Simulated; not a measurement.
# C2H8NSb at 11 levels of theory: results, times and hardware

C2H8NSb (SMILES C[NH][SbH][CH3]) has 12 atoms, and is taken here as neutral and with spin multiplicity 1. A run at the CCSD(T)/def2-TZVPP level (255 basis functions) took 4.6 min, on 4 threads of an Arm Neoverse V2. Every run below took under five minutes.

Neighbour distances include: Sb–N 2.03 Å, C–Sb 2.15 Å, C–N 1.45 Å, Sb–H 1.73 Å. Single points, run with an electronic-structure code. Each run used 4 threads of an Arm Neoverse V2.

| Method | Basis | Energy (hartree) | Correlation energy (hartree) | HOMO–LUMO gap (eV) | Dipole (D) | Wall time | Notes |
| --- | --- | --- | --- | --- | --- | --- | --- |
| BLYP-D4 | def2-TZVPP (255 functions) | −375.96698 | – | 4.07 | – | 2.2 s | core potential |
| revPBE-D4 | def2-TZVPP (255 functions) | −376.10026 | – | 4.16 | – | 2.1 s | core potential |
| B97M-V | def2-TZVPP (255 functions) | −376.06053 | – | 4.63 | – | 9.5 s | core potential |
| r²SCAN-D4 | def2-TZVPP (255 functions) | −376.08075 | – | 4.64 | 0.59 | 5.5 s | core potential; also forces |
| HSE06-D4 | def2-TZVPP (255 functions) | −375.90526 | – | 5.46 | – | 7.5 s | core potential |
| LC-ωPBE | def2-TZVPP (255 functions) | −376.02074 | – | 10.98 | – | 6.5 s | core potential |
| PBE0-D4 | def2-TZVPP (255 functions) | −375.91583 | – | 6.22 | – | 3.1 s | core potential |
| PBE-QIDH | def2-TZVPP (255 functions) | −375.69162 | – | – | – | 6.5 s | 7 frozen orbitals; core potential |
| MP2 | ANO-RCC-VTZP (270 functions) | −6613.81910 | −1.15584 | – | – | 1.9 min | 21 frozen orbitals |
| RPA@PBE | def2-TZVPP (255 functions) | −375.54672 | −1.46240 | – | – | 7.0 s | 7 frozen orbitals; core potential |
| CCSD(T) | def2-TZVPP (255 functions) | −375.12851 | −0.99436 | – | – | 4.6 min | 7 frozen orbitals; core potential |

On like hardware and at like settings, PBE-QIDH/def2-TZVPP took about 3.0 times as long as BLYP-D4/def2-TZVPP, RPA@PBE/def2-TZVPP about 3.2 times and CCSD(T)/def2-TZVPP about 130 times. No ratio to BLYP-D4/def2-TZVPP is drawn for r²SCAN-D4/def2-TZVPP or MP2/ANO-RCC-VTZP, since the runs differ in settings.

The CCSD(T)/def2-TZVPP run was launched with `dft run in.yaml --threads 4 --pin off --events-out ev --progress --plain --max-ram 10444MiB`.

Each time is the wall time of a single run on a host shared with other jobs, which makes it rough. The times of the program are those of a development build of December 2026. Unless noted, its times include a search for a lower state from other starts. Results belong to these settings; their convergence is not shown here.
